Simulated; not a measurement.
# Timings for GeSiPH6: HF and r²SCAN

GeSiPH6 (SMILES [SiH3][Ge][PH3+]) has 9 atoms, and is taken here with a charge of +1 and with spin multiplicity 3, which need not be its ground state. A run at the r²SCAN-D4/def2-SVP level (98 basis functions) needed 3.6 s, on 2 threads of an Arm Neoverse V1. Every run below took under ten seconds.

Neighbour distances: Ge–P 2.38 Å, Ge–Si 2.60 Å, P–H 1.38 to 1.39 Å, Si–H 1.46 to 1.47 Å. Single points, run with an electronic-structure code. Settings: unrestricted. Hardware for each run: 2 threads of an Arm Neoverse V1.

| Method | Basis | Energy (hartree) | Wall time | Notes |
| --- | --- | --- | --- | --- |
| r²SCAN-D4 | def2-SVP (98 functions) | −2710.60025 | 3.6 s | no search from other starts |
| HF | STO-3G (42 functions) | −2677.55146 | 0.30 s |  |

No ratio is drawn from the two times, since the runs differ in settings.

The r²SCAN-D4/def2-SVP run was launched with `dft run input.yaml --threads 2 --pin off --max-ram 4350MiB --events-out events.jsonl --progress --plain --runs-dir runs`.

Each time is the wall time of a single run on a shared host, where other jobs can slow it. The times of the program are those of a development build of December 2026. Unless noted, its times include a search for a lower state from other starts. Results belong to these settings; their convergence is not shown here.
